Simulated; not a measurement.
# How long does r²SCAN take for Si2TeClF?

Si2TeClF (SMILES F[Si](=[Te])[Si]Cl) has 5 atoms, and is taken here as neutral and with spin multiplicity 3, which need not be its ground state. A run at the r²SCAN-D4/def2-SVP level (94 basis functions) finished in 8.4 s, on 1 thread of an AMD EPYC 7R43 (Zen 3).

Neighbour distances: Si–Te 2.39 Å, Si–Cl 2.08 Å, Si–Si 2.23 Å, Si–F 1.63 Å. Single points, run with an electronic-structure code. Settings: unrestricted. Hardware for each run: 1 thread of an AMD EPYC 7R43 (Zen 3).
- r²SCAN-D4 (def2-SVP, 94 functions; no search from other starts; core potential): 8.4 s; energy −1406.67449 hartree
- HF (STO-3G, 59 functions): 26 s; energy −7670.96755 hartree

No cost ratio is given, since the runs differ in settings.

The r²SCAN-D4/def2-SVP run was launched with `dft run input.yaml --threads 1 --pin off --max-ram 2610MiB --events-out events.jsonl --progress --plain --runs-dir runs`.

Times are wall-clock times, each measured once on a shared host, where other jobs can slow it. The times of the program are those of a development build of December 2026. Unless noted, its times include a search for a lower state from other starts. The results hold for the settings shown, and need not be converged.
